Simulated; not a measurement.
How long does MP2 take for Ta7?

Ta7 has 7 atoms, and is taken here with a charge of +1 and with spin multiplicity 3, which need not be its ground state. A run at the MP2/def2-TZVP level (280 basis functions) finished in 34 s, on 4 threads of an AMD EPYC 9R45 (Zen 5), building on an earlier run. Every run below took under five minutes.

Neighbour distances: Ta–Ta 2.57 to 4.17 Å. Single points, run with an electronic-structure code. Settings: def2-TZVP (280 functions); unrestricted; no search from other starts; core potential; started from an earlier run. Hardware for each run: 4 threads of an AMD EPYC 9R45 (Zen 5).

Method     Energy (hartree)  Correlation energy (hartree)  Wall time  Notes
PBE-D4     −399.13929        –                             9.0 s
r²SCAN-D4  −399.02251        –                             26 s
HSE06-D4   −398.72632        –                             21 s
PBE0-D4    −398.72299        –                             71 s
MP2        −396.91240        −2.82699                      34 s       no frozen orbitals

No ratio to PBE-D4 is drawn for the higher levels, because of a start from an earlier run. ⟨S²⟩ of the unrestricted determinant reaches 5.52, against 2.00 for a pure spin state.

The MP2 run was launched with:
    dft run in.yaml --threads 4 --pin off --events-out ev --progress --plain --max-ram 4787MiB

Each time is the wall time of a single run on a shared host, where other jobs can slow it. The times of the program are those of a development build of December 2026. The results hold for the settings shown, and need not be converged.
